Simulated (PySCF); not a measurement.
C4H6BO4: results and run times by method

C4H6BO4 (SMILES C[B-]1(C)OC(=O)C(=O)O1) has 15 atoms, and is taken here with a charge of −1 and with spin multiplicity 1. A TDDFT calculation at the PBE0/def2-SVPD level (240 basis functions) needed 87 s in PySCF, on 1 thread of an Arm Neoverse V1. Every run below took under five minutes.

Neighbour distances include: C–O 1.22 to 1.30 Å, B–O 1.53 Å, C–C 1.54 Å, B–C 1.63 Å. TDDFT calculations with polarisability, computed with PySCF 2.14.0 (with in-house routines). Settings: density fitting. Hardware for each run: 1 thread of an Arm Neoverse V1.

Method  Basis                      Lowest singlet excitation (eV)  HOMO–LUMO gap (eV)  Wall time  Notes
PBE0    def2-SVPD (240 functions)  4.35                            6.26                87 s       6 singlets and 2 triplets; also fields on a grid
X3LYP   cc-pVDZ (156 functions)    4.29                            5.98                35 s       3 singlets and 5 triplets

No cost ratio is given, since the runs differ in settings.

Each time is the wall time of a single run on a shared host, where other jobs can slow it. Results belong to these settings; their convergence is not shown here.
